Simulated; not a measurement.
# Timings for CH5ClSi2Zn: LDA and BHLYP

CH5ClSi2Zn has 10 atoms, and is taken here as neutral and with spin multiplicity 1. A geometry optimisation at the BHLYP-D4/def2-SVP level (124 basis functions) took 2.7 min, on 2 threads of an Intel Xeon Platinum 8488C (Sapphire Rapids). Every run below took under five minutes.

Neighbour distances at the start include: Zn–Si 2.58 to 2.85 Å, Si–Si 2.19 Å, C–Cl 1.74 Å, Si–C 1.84 Å. Geometry optimisations, run with an electronic-structure code. Settings: def2-SVP (124 functions).

| Method | Energy (hartree) | Dipole (D) | Wall time | Hardware |
| --- | --- | --- | --- | --- |
| LDA | −2851.92492 | 1.73 | 47 s | 2 threads, Arm Neoverse V2 |
| BHLYP-D4 | −2858.94973 | 2.97 | 2.7 min | 2 threads, Intel Xeon Platinum 8488C (Sapphire Rapids) |

No ratio is drawn from the two times, since the runs differ in hardware.

The BHLYP-D4 run was launched with `dft run input.yaml --threads 2 --pin off --max-ram 3072MiB --backend cpu --events-out ev --progress --plain --runs-dir out`.

Each time is the wall time of a single run on a host shared with other jobs, which makes it rough. The times of the program are those of a development build of December 2026. Unless noted, its times include a search for a lower state from other starts. The results hold for the settings shown, and need not be converged.
